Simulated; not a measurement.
# C2H7BO at 2 levels of theory: results, times and hardware

C2H7BO has 11 atoms, and is taken here with a charge of −1 and with spin multiplicity 2. A run at the B3LYP/def2-SVP level (91 basis functions) took 6.9 s, on 1 thread of an Arm Neoverse N1. Every run below took under ten seconds.

Neighbour distances include: B–O 1.47 Å, C–C 1.53 Å, B–C 1.63 Å, O–H 0.96 Å. Single points, run with an electronic-structure code. Settings: def2-SVP (91 functions); unrestricted. Each one ran with 1 thread of an Arm Neoverse N1.
- PBE: 6.6 s; energy −180.10475 hartree
- B3LYP: 6.9 s; energy −180.35457 hartree

No ratio is drawn from the two times, because of searches for a lower state.

The B3LYP run was launched with `dft run run.yaml --threads 1 --pin off --max-ram 3480MiB --events-out events.jsonl --progress --plain --runs-dir runs`.

Times are wall-clock times, each measured once on a shared host, where other jobs can slow it. The program was a development build of December 2026, and later builds may differ in speed. Unless noted, its times include a search for a lower state from other starts. The results hold for the settings shown, and need not be converged.
